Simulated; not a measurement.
# CH6GeOSi at 8 levels of theory: results, times and hardware

CH6GeOSi (SMILES [SiH3][GeH]1[CH2][O]1) has 10 atoms, and is taken here as neutral and with spin multiplicity 1. A run at the CCSD(T)/def2-TZVPP level (236 basis functions) took 1.8 min, on 4 threads of an Arm Neoverse V2. Every run below took under five minutes.

Neighbour distances include: Ge–Si 2.36 Å, Ge–O 1.85 Å, Ge–C 1.91 Å, C–O 1.41 Å. Single points, computed with an electronic-structure code. Each one ran with 4 threads of an Arm Neoverse V2.

| Method | Basis | Energy (hartree) | Correlation energy (hartree) | HOMO–LUMO gap (eV) | Dipole (D) | Wall time | Notes |
| --- | --- | --- | --- | --- | --- | --- | --- |
| PBE-D4 | def2-TZVPP (236 functions) | −2482.85460 | – | 4.15 | 2.00 | 2.1 s | also forces |
| r²SCAN-D4 | def2-TZVPP (236 functions) | −2483.35336 | – | 4.50 | 2.06 | 3.9 s | also forces |
| B3LYP-D4 | def2-TZVPP (236 functions) | −2483.53161 | – | 5.61 | 2.27 | 4.2 s | also forces |
| PBE0-D4 | def2-TZVPP (236 functions) | −2482.93844 | – | 6.02 | – | 2.7 s |  |
| ωB97X-V | def2-TZVPP (236 functions) | −2483.17284 | – | 10.24 | – | 7.0 s |  |
| B2PLYP | def2-TZVPP (236 functions) | −2482.86890 | – | – | – | 4.5 s | 16 frozen orbitals |
| MP2 | def2-QZVPP (453 functions) | −2481.67899 | −1.09680 | – | – | 18 s | 16 frozen orbitals |
| CCSD(T) | def2-TZVPP (236 functions) | −2481.38572 | −0.86003 | – | – | 1.8 min | 16 frozen orbitals |

On like hardware and at like settings, r²SCAN-D4/def2-TZVPP took about 1.9 times as long as PBE-D4/def2-TZVPP, and B3LYP-D4/def2-TZVPP about 2.0 times. No ratio to PBE-D4/def2-TZVPP is drawn for the other higher levels, since the runs differ in settings.

The CCSD(T)/def2-TZVPP run was launched with `dft run in.yaml --threads 4 --pin off --events-out ev --progress --plain --max-ram 10444MiB`.

Times are wall-clock times, each measured once on a shared host, where other jobs can slow it. The times of the program are those of a development build of December 2026. Unless noted, its times include a search for a lower state from other starts. Results belong to these settings; their convergence is not shown here.
